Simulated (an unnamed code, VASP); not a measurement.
What HSE06 cost for Al32N33

The system is a supercell of composition Al32N33 with a charge of −1 per cell. A run at the HSE06 level (65 atoms, 1×1×1 shifted k mesh) needed 2.0 min in the unnamed code, on 7 threads of an Arm Neoverse V2.

Cell: 65 atoms, edges of 8.755 Å, angles of 90°, 10.33 Å³ per atom. Single point with forces, populations and analysis of states, run with the unnamed code. Settings: plane waves to 420 eV with PAW; a 1×1×1 shifted k mesh; no spin polarisation; symmetry off. HSE06 took 2.0 min on 7 threads of an Arm Neoverse V2. Result: gap 3.36 eV, largest force 0.268 eV/Å.

The cell is the same as above. Single point with forces, stress and fields on a grid, computed with VASP 6.6.1. Settings: plane waves to 520 eV with PAW (Al, N); a 1×1×1 shifted k mesh; no spin polarisation; symmetry off. PBEsol result: largest force 0.272 eV/Å.

The HSE06 run was launched with:
    dft run in.yaml --threads 7 --pin off --max-ram 13300MiB --runs-dir r --events-out ev --progress --plain

Each time is the wall time of a single run on a host shared with other jobs, which makes it rough. The unnamed code was a development build of December 2026, and later builds may differ in speed. Gaps lie between the cell's highest filled and lowest empty level on the k mesh. The 1×1×1 mesh is coarse, and a denser one would cost more. The results hold for the settings shown, and need not be converged.
